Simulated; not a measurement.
# C6H5Cl3O2Zr at 3 levels of theory: results, times and hardware

C6H5Cl3O2Zr has 17 atoms, and is taken here as neutral and with spin multiplicity 3, which need not be its ground state. A run at the PBE0-D4/def2-TZVP level (429 basis functions) finished in 16 s, on one NVIDIA H100 GPU and 2 threads of an AMD EPYC 7R13 (Zen 3). Every run below took under a minute.

Neighbour distances include: Zr–Cl 2.36 Å, Zr–C 2.51 to 2.53 Å, C–O 1.22 to 1.36 Å, C–C 1.42 to 1.49 Å. Single points, run with an electronic-structure code. Settings: def2-TZVP (429 functions); unrestricted; no search from other starts; density fitting; core potential. Each run used one NVIDIA H100 GPU and 2 threads of an AMD EPYC 7R13 (Zen 3).
- PBE-D4 (started from an earlier run): 13 s; energy −1809.14284 hartree
- r²SCAN-D4 (started from an earlier run): 18 s; energy −1809.85836 hartree
- PBE0-D4: 16 s; energy −1809.22607 hartree

No ratio to PBE-D4 is drawn for r²SCAN-D4 or PBE0-D4, because of different settings or a start from an earlier run.

The PBE0-D4 run was launched with `dft run in.yaml --threads 2 --pin off --events-out ev --progress --plain --max-ram 32768MiB --backend cuda --devices 0, --max-vram 18GiB`.

Times are wall-clock times, each measured once on a host shared with other jobs, which makes it rough. Other jobs may have used the GPU too. The program was a development build of December 2026, and later builds may differ in speed. The results hold for the settings shown, and need not be converged.
